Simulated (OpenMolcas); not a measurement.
# What PBE and B3LYP cost for C4H11As

C4H11As (SMILES CC(C)(C)[AsH2]) has 16 atoms, and is taken here as neutral and with spin multiplicity 3, which need not be its ground state. A run at the B3LYP/6-31G* level (110 basis functions) needed 2.5 min in OpenMolcas, on 1 thread of an AMD EPYC 7R43 (Zen 3).

Neighbour distances: C–As 2.00 Å, C–C 1.52 Å, As–H 1.53 Å, C–H 1.09 to 1.10 Å. Single points, computed with OpenMolcas 26.06. Settings: 6-31G* (110 functions); unrestricted. Each one ran with 1 thread of an AMD EPYC 7R43 (Zen 3).

| Method | Energy (hartree) | Dipole (D) | Wall time |
| --- | --- | --- | --- |
| BLYP | −2394.34939 | 2.12 | 2.2 min |
| PBE | −2393.85411 | 2.09 | 2.3 min |
| M06-L | −2394.32606 | 1.98 | 2.9 min |
| r²SCAN | −2394.30333 | 2.05 | 3.0 min |
| HF | −2391.57238 | 1.63 | 27 s |
| B3LYP | −2394.46734 | 2.00 | 2.5 min |
| M06-2X | −2394.33762 | 1.33 | 2.9 min |
| PBE0 | −2393.95510 | 1.93 | 2.0 min |

On like hardware and at like settings, r²SCAN took about 1.3 times as long as PBE, and PBE0 about 0.86 times. A ratio under one can come from fewer iterations or a quieter host.

The B3LYP run was launched with `pymolcas job.input > job.log`.

Times are wall-clock times, each measured once on a host shared with other jobs, which makes it rough. The results hold for the settings shown, and need not be converged.
